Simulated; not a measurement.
# The cost of calculations on C3H4Al

C3H4Al (SMILES [CH2-]C#[C][AlH2]) has 8 atoms, and is taken here with a charge of −1 and with spin multiplicity 1. A run at the CCSD(T)/def2-SVPD level (116 basis functions) finished in 18 s, on 2 threads of an Intel Xeon at 2.5 GHz (Skylake/Cascade Lake). Every run below took under a minute.

Neighbour distances: Al–C 1.84 Å, C–C 1.27 to 1.35 Å, Al–H 1.61 Å, C–H 1.09 Å. Single points, computed with an electronic-structure code. Each one ran with 2 threads of an Intel Xeon at 2.5 GHz (Skylake/Cascade Lake).

| Method | Basis | Energy (hartree) | Correlation energy (hartree) | Wall time | Notes |
| --- | --- | --- | --- | --- | --- |
| MP2 | def2-TZVPPD (227 functions) | −358.39354 | −0.57158 | 13 s | 8 frozen orbitals |
| CCSD(T) | def2-SVPD (116 functions) | −358.16202 | −0.55038 | 18 s | 8 frozen orbitals |

No ratio is drawn from the two times, since the runs differ in settings.

Another geometry was used too. Neighbour distances: Al–C 1.89 Å, C–C 1.27 to 1.34 Å, Al–H 1.61 to 1.62 Å, C–H 1.09 Å. Single point, computed with an electronic-structure code. Settings: def2-SVPD (116 functions); no search from other starts. r²SCAN-D4 took 3.3 s on 2 threads of an Intel Xeon at 2.5 GHz (Skylake/Cascade Lake). Result: energy −358.81912 hartree, HOMO–LUMO gap 1.34 eV.

The highest filled level lies above zero in at least one run, where the extra charge is then held only by the finite basis.

The CCSD(T)/def2-SVPD run was launched with `dft run input.yaml --threads 2 --pin off --max-ram 4350MiB --events-out events.jsonl --progress --plain --runs-dir runs`.

Times are wall-clock times, each measured once on a host shared with other jobs, which makes it rough. The times of the program are those of a development build of December 2026. Unless noted, its times include a search for a lower state from other starts. Results belong to these settings; their convergence is not shown here.
